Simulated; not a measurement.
# C2HFInO: results and run times by method

C2HFInO has 6 atoms, and is taken here as neutral and with spin multiplicity 2. A run at the r²SCAN-D4/def2-SVP level (87 basis functions) finished in 6.6 s, on 2 threads of an Arm Neoverse N1. Every run below took under a minute.

Neighbour distances include: In–F 2.19 Å, In–C 2.72 Å, C–O 1.27 Å, C–C 1.25 Å. Single points, run with an electronic-structure code. Settings: unrestricted. Hardware for each run: 2 threads of an Arm Neoverse N1.
- r²SCAN-D4 (def2-SVP, 87 functions; no search from other starts; core potential): 6.6 s; energy −441.65087 hartree
- HF (STO-3G, 48 functions): 11 s; energy −5929.89059 hartree

No cost ratio is given, since the runs differ in settings.

The r²SCAN-D4/def2-SVP run was launched with `dft run input.yaml --threads 2 --pin off --max-ram 4350MiB --events-out events.jsonl --progress --plain --runs-dir runs`.

Each time is the wall time of a single run on a host shared with other jobs, which makes it rough. The times of the program are those of a development build of December 2026. Unless noted, its times include a search for a lower state from other starts. Results belong to these settings; their convergence is not shown here.
